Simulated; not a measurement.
# SrMgO2 at 5 levels of theory: results, times and hardware

The system is a crystal of composition SrMgO2. A run at the G₀W₀@PBE level (4 atoms, 4×4×4 k mesh) took 42 s, on 2 threads of an Arm Neoverse V2. Every run below took under a minute.

Cell: 4 atoms, space group P4/mmm, edges of 3.412, 3.412 and 4.798 Å, angles of 90°, 13.96 Å³ per atom. Single points, computed with an electronic-structure code. Settings: no spin polarisation. Hardware for each run: 2 threads of an Arm Neoverse V2.

| Method | Basis | k mesh | Gap (eV) | Pressure (GPa) | Wall time | Notes |
| --- | --- | --- | --- | --- | --- | --- |
| PBE | PAW, 420 eV | 8×8×6 | 1.88 | 2.4 | 2.6 s | also forces, stress and bands on a path |
| r²SCAN | PAW, 500 eV | 8×8×6 | 2.60 | 0.0 | 5.2 s | also forces, stress and bands on a path |
| HSE06 | PAW, 420 eV | 6×6×4 | 3.40 | −0.8 | 44 s | also forces, stress and bands on a path |
| PBE0 | PAW, 420 eV | 6×6×4 | 4.12 | −0.8 | 44 s | also forces, stress, bands on a path and fields on a grid |
| G₀W₀@PBE | PAW, 420 eV | 4×4×4 | 3.31 | – | 42 s | 166 empty bands; screening to 120 eV; contour deformation |

No ratio to PBE is drawn for the higher levels, since the runs differ in settings. The 3.31 eV of G₀W₀@PBE is a quasiparticle gap; its starting point has 1.88 eV.

Starting cell: 4 atoms, space group P4/mmm, edges of 3.438, 3.438 and 4.832 Å, angles of 90°, 14.28 Å³ per atom. Relaxation of cell and atoms, run with an electronic-structure code. Settings: plane waves to 500 eV with PAW; a 6×6×6 k mesh; no spin polarisation. r²SCAN took 10 s on 2 threads of an Arm Neoverse V2. Result: relaxed volume 13.96 Å³/atom, gap 2.60 eV.

The G₀W₀@PBE run was launched with `dft run input.yaml --threads 2 --pin off --max-ram 2211MiB --backend cpu --events-out ev --progress --plain --runs-dir out`.

Each time is the wall time of a single run on a shared host, where other jobs can slow it. The program was a development build of December 2026, and later builds may differ in speed. Gaps are read on the k mesh, which can miss the band edges. Results belong to these settings; their convergence is not shown here.
